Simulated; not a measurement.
# What HF and r²SCAN cost for C2HGeLi

C2HGeLi has 5 atoms, and is taken here as neutral and with spin multiplicity 1. A run at the r²SCAN-D4/def2-SVP level (74 basis functions) finished in 2.2 s, on 1 thread of an Arm Neoverse V1. Every run below took under ten seconds.

Neighbour distances: Ge–C 1.81 Å, C–C 1.32 Å, Li–C 1.90 to 2.23 Å, C–H 1.09 Å. Single points, computed with an electronic-structure code. Each run used 1 thread of an Arm Neoverse V1.

| Method | Basis | Energy (hartree) | Wall time | Notes |
| --- | --- | --- | --- | --- |
| r²SCAN-D4 | def2-SVP (74 functions) | −2160.86113 | 2.2 s | no search from other starts |
| HF | STO-3G (34 functions) | −2134.33899 | 0.22 s |  |

No cost ratio is given, since the runs differ in settings.

The r²SCAN-D4/def2-SVP run was launched with `dft run input.yaml --threads 1 --pin off --max-ram 2610MiB --events-out events.jsonl --progress --plain --runs-dir runs`.

Each time is the wall time of a single run on a host shared with other jobs, which makes it rough. The times of the program are those of a development build of December 2026. Unless noted, its times include a search for a lower state from other starts. The results hold for the settings shown, and need not be converged.
